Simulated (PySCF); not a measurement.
# C2H5ClOSi2: results and run times by method

C2H5ClOSi2 (SMILES C#C[SiH](Cl)O[SiH3]) has 11 atoms, and is taken here as neutral and with spin multiplicity 1. An NMR calculation at the B3LYP/pcSseg-1 level (148 basis functions) finished in 14 s in PySCF, on 1 thread of an Arm Neoverse V2.

Neighbour distances include: Si–Cl 2.06 Å, Si–O 1.64 to 1.67 Å, Si–C 1.83 Å, C–C 1.22 Å. NMR calculations, run with PySCF 2.14.0 (with in-house routines). Settings: pcSseg-1 (148 functions); density fitting. Each run used 1 thread of an Arm Neoverse V2.
- LDA: 12 s; mean C shielding 81.9 ppm, mean H shielding 25.92 ppm, HOMO–LUMO gap 5.64 eV
- PBE: 16 s; mean C shielding 88.2 ppm, mean H shielding 26.48 ppm, HOMO–LUMO gap 5.73 eV
- B3LYP: 14 s; mean C shielding 86.7 ppm, mean H shielding 26.90 ppm, HOMO–LUMO gap 7.49 eV
- LC-ωPBE: 30 s; mean C shielding 89.1 ppm, mean H shielding 26.87 ppm, HOMO–LUMO gap 13.05 eV
- PBE0: 13 s; mean C shielding 89.9 ppm, mean H shielding 26.69 ppm, HOMO–LUMO gap 7.94 eV

On like hardware and at like settings, PBE0 took about 0.80 times as long as PBE. A ratio under one can come from fewer iterations or a quieter host.

Each time is the wall time of a single run on a shared host, where other jobs can slow it. Results belong to these settings; their convergence is not shown here.
